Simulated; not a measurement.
# The cost of calculations on CH7NOSi2

CH7NOSi2 has 12 atoms, and is taken here with a charge of −1 and with spin multiplicity 2. A run at the B97M-V/def2-TZVPP level (275 basis functions) needed 1.8 min, on 4 threads of an Arm Neoverse V1. Every run below took under five minutes.

Neighbour distances include: Si–O 1.67 Å, Si–N 1.71 to 1.72 Å, Si–C 2.21 Å, C–O 1.43 Å. Single point with forces, computed with an electronic-structure code. Settings: 6-31G* (92 functions); unrestricted. B3LYP-D4 took 9.0 s on 4 threads of an Arm Neoverse V1. Result: energy −751.27665 hartree.

Another geometry was used too. Neighbour distances include: Si–O 1.68 Å, Si–N 1.76 to 1.81 Å, Si–C 2.27 Å, C–O 1.44 Å. The geometry need not be a minimum. Single point with forces, run with an electronic-structure code. Settings: def2-TZVPP (275 functions); unrestricted. B97M-V took 1.8 min on 4 threads of an Arm Neoverse V1. Result: energy −751.19192 hartree.

The B97M-V/def2-TZVPP run was launched with `dft run in.yaml --threads 4 --pin off --events-out ev --progress --plain --max-ram 10444MiB`.

Times are wall-clock times, each measured once on a shared host, where other jobs can slow it. The program was a development build of December 2026, and later builds may differ in speed. Unless noted, its times include a search for a lower state from other starts. The results hold for the settings shown, and need not be converged.
